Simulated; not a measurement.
# How long does CCSD(T) take for CH4SSn?

CH4SSn (SMILES S=[CH][SnH3]) has 7 atoms, and is taken here as neutral and with spin multiplicity 1. A run at the CCSD(T)/def2-TZVPP level (179 basis functions) needed 35 s, on 2 threads of an Intel Xeon at 2.6 GHz. Every run below took under a minute.

Neighbour distances: Sn–C 2.16 Å, C–S 1.61 Å, Sn–H 1.70 to 1.71 Å, C–H 1.09 Å. Single points, computed with an electronic-structure code. Settings: def2-TZVPP (179 functions); core potential. Each one ran with 2 threads of an Intel Xeon at 2.6 GHz.
- PBE-D4: 1.5 s; energy −652.73783 hartree
- r²SCAN-D4: 2.9 s; energy −652.99202 hartree
- B3LYP-D4: 2.2 s; energy −653.07003 hartree
- PBE0-D4: 2.3 s; energy −652.78270 hartree, HOMO–LUMO gap 3.66 eV
- ωB97M-V: 6.5 s; energy −652.86742 hartree
- CCSD(T) (10 frozen orbitals): 35 s; energy −651.76506 hartree, correlation energy −0.72552 hartree

On like hardware and at like settings, r²SCAN-D4 took about 1.9 times as long as PBE-D4, ωB97M-V about 4.3 times and CCSD(T) about 23 times.

The CCSD(T) run was launched with `dft run in.yaml --threads 2 --pin off --events-out ev --progress --plain --max-ram 4352MiB`.

Times are wall-clock times, each measured once on a shared host, where other jobs can slow it. The program was a development build of December 2026, and later builds may differ in speed. Unless noted, its times include a search for a lower state from other starts. The results hold for the settings shown, and need not be converged.
